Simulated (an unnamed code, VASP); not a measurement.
# Timings for ZrPb: LDA and r²SCAN

The system is a crystal of composition ZrPb. A relaxation of cell and atoms at the r²SCAN level (2 atoms, 6×6×6 k mesh) needed 60 s in the unnamed code, on 1 thread of an Intel Xeon at 2.5 GHz (Skylake/Cascade Lake).

Starting cell: 2 atoms, space group Fm-3m, edges of 3.768 Å, angles of 60°, 18.92 Å³ per atom. Relaxation of cell and atoms, run with the unnamed code. Settings: plane waves to 500 eV with PAW; a 6×6×6 k mesh; no spin polarisation. r²SCAN took 60 s on 1 thread of an Intel Xeon at 2.5 GHz (Skylake/Cascade Lake). Result: relaxed volume 26.07 Å³/atom, no gap.

A busy host probably lengthened the run of r²SCAN.

Another cell: 2 atoms, space group Fm-3m, edges of 4.113 Å, angles of 60°, 24.59 Å³ per atom. Single point, run with VASP 6.6.1. Settings: plane waves to 500 eV with PAW (Pb_d, Zr_sv); a 6×6×6 k mesh; no spin polarisation; LDA. Result: no gap, pressure 0.3 GPa.

The r²SCAN run was launched with `dft run input.yaml --threads 1 --pin off --max-ram 2560MiB --backend cpu --events-out ev --progress --plain --runs-dir out`.

Times are wall-clock times, each measured once on a host shared with other jobs, which makes it rough. The unnamed code was a development build of December 2026, and later builds may differ in speed. Results belong to these settings; their convergence is not shown here.
